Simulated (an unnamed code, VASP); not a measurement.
# The cost of calculations on AgO

The system is a crystal of composition AgO. A relaxation of cell and atoms at the r²SCAN level (4 atoms, 8×8×5 k mesh) took 34 min in VASP, with 1 MPI rank on an AMD EPYC (Zen 5).

Starting cell: 4 atoms, space group P6_3mc, edges of 3.410, 3.410 and 5.569 Å, angles of 90°, 90° and 120°, 14.02 Å³ per atom. Relaxation of cell and atoms, computed with VASP 6.6.1. Settings: plane waves to 660 eV with PAW (Ag, O); an 8×8×5 k mesh; no spin polarisation. r²SCAN took 34 min with 1 MPI rank on an AMD EPYC (Zen 5). Result: relaxed volume 14.90 Å³/atom, no gap.

The time of r²SCAN includes a first relaxation with PBE, which took 5.2 min.

Starting cell: 4 atoms, space group P6_3mc, edges of 3.430, 3.430 and 6.194 Å, angles of 90°, 90° and 120°, 15.78 Å³ per atom. Relaxation of cell and atoms, computed with the unnamed code. Further output: fields on a grid. Settings: plane waves to 420 eV with PAW; a 15×15×8 k mesh; no spin polarisation; PBE. Result: relaxed volume 15.71 Å³/atom, no gap.

Each step of the r²SCAN run was launched with `mpirun -np 1 vasp_std > vasp.out`.

Each time is the wall time of a single run on a host shared with other jobs, which makes it rough. The unnamed code was a development build of December 2026. Results belong to these settings; their convergence is not shown here.
